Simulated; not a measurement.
Timings for CuH4: PBE, CCSDT(Q) and more

CuH4 has 5 atoms, and is taken here with a charge of +1 and with spin multiplicity 3, which need not be its ground state. A run at the CCSDT(Q)/def2-TZVPP level (120 basis functions) took 3.4 min, on one NVIDIA H100 GPU and 2 threads of an AMD EPYC 7R13 (Zen 3).

Neighbour distances: Cu–H 1.57 Å. Single points, computed with an electronic-structure code. Settings: unrestricted.

Method    Basis                       Energy (hartree)  Correlation energy (hartree)  Wall time  Hardware                                            Notes
PBE       def2-SVP (51 functions)     −1641.88270       –                             6.5 s      1 thread, Arm Neoverse V2
revPBE    def2-SVP (51 functions)     −1642.04311       –                             8.0 s      1 thread, Arm Neoverse V2
B97M-V    def2-SVP (51 functions)     −1641.80518       –                             34 s       1 thread, Arm Neoverse V2
r²SCAN    def2-SVP (51 functions)     −1642.13853       –                             14 s       1 thread, Arm Neoverse V2
HF        def2-SVP (51 functions)     −1640.55141       –                             2.6 s      1 thread, Arm Neoverse V2
B3LYP     def2-SVP (51 functions)     −1642.19447       –                             4.8 s      1 thread, Arm Neoverse V2
PBE0      def2-SVP (51 functions)     −1641.89647       –                             5.5 s      1 thread, Arm Neoverse V2
ωB97M-V   def2-SVP (51 functions)     −1642.02517       –                             35 s       1 thread, Arm Neoverse V2
B2PLYP    def2-SVP (51 functions)     −1641.78763       –                             8.0 s      1 thread, Arm Neoverse V2                           9 frozen orbitals
MP2       def2-mTZVP (45 functions)   −1641.21517       −0.45071                      3.5 s      1 thread, Arm Neoverse V2                           5 frozen orbitals
RPA@PBE   def2-SVP (51 functions)     −1640.97177       −0.48562                      6.5 s      1 thread, Arm Neoverse V2                           9 frozen orbitals
CCSD(T)   def2-SVP (51 functions)     −1640.84917       −0.29777                      26 s       1 thread, Arm Neoverse V2                           9 frozen orbitals
CCSDT(Q)  def2-SVP (51 functions)     −1640.84939       −0.29798                      2.0 min    1 thread, Arm Neoverse V2                           9 frozen orbitals
CCSDT(Q)  def2-TZVPP (120 functions)  −1641.27250       −0.46945                      3.4 min    1 × NVIDIA H100 + 2 threads, AMD EPYC 7R13 (Zen 3)  9 frozen orbitals

No ratio to PBE/def2-SVP is drawn for the higher levels, because of different hardware or settings or searches for a lower state. CCSDT(Q)/def2-SVP lies 0.22 millihartree below CCSD(T)/def2-SVP.

The CCSDT(Q)/def2-TZVPP run was launched with:
    dft run in.yaml --threads 2 --pin off --events-out ev --progress --plain --max-ram 24576MiB --backend cuda --devices 0, --max-vram 18GiB

Times are wall-clock times, each measured once on a host shared with other jobs, which makes it rough. Other jobs may have used the GPU too. The times of the program are those of a development build of December 2026. Unless noted, its times include a search for a lower state from other starts. The results hold for the settings shown, and need not be converged.
